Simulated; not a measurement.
# Timings for PNHF: r²SCAN, CCSD(T) and more

PNHF (SMILES N#[PH]F) has 4 atoms, and is taken here as neutral and with spin multiplicity 1. A run at the CCSD(T)/def2-TZVPP level (118 basis functions) finished in 25 s, on 1 thread of an Intel Xeon at 2.5 GHz (Skylake/Cascade Lake). Every run below took under a minute.

Neighbour distances: P–F 1.69 Å, P–N 1.47 Å, P–H 1.39 Å. Single points, run with an electronic-structure code. Each run used 1 thread of an Intel Xeon at 2.5 GHz (Skylake/Cascade Lake).

| Method | Basis | Energy (hartree) | Wall time | Notes |
| --- | --- | --- | --- | --- |
| r²SCAN-D4 | def2-SVP (51 functions) | −496.13295 | 5.0 s | no search from other starts |
| HF | STO-3G (20 functions) | −489.06254 | 0.75 s |  |

No cost ratio is given, since the runs differ in settings. A busy host probably lengthened the run of r²SCAN-D4/def2-SVP.

Neighbour distances at the start: P–F 1.69 Å, P–N 1.47 Å, P–H 1.39 Å. Geometry optimisation, run with an electronic-structure code. Settings: def2-TZVP (105 functions). PBE0 took 23 s on 1 thread of an Arm Neoverse V1. Result: energy −496.28032 hartree, dipole 3.66 D.

Another geometry was used too. Neighbour distances: P–F 1.60 Å, P–N 1.50 Å, P–H 1.41 Å. Single point, computed with an electronic-structure code. Settings: def2-TZVPP (118 functions). CCSD(T) (7 frozen orbitals) took 25 s on 1 thread of an Intel Xeon at 2.5 GHz (Skylake/Cascade Lake). Result: energy −495.86280 hartree, correlation energy −0.65117 hartree.

The CCSD(T)/def2-TZVPP run was launched with `dft run input.yaml --threads 1 --pin off --max-ram 2610MiB --events-out events.jsonl --progress --plain --runs-dir runs`.

Each time is the wall time of a single run on a host shared with other jobs, which makes it rough. The program was a development build of December 2026, and later builds may differ in speed. Unless noted, its times include a search for a lower state from other starts. Results belong to these settings; their convergence is not shown here.
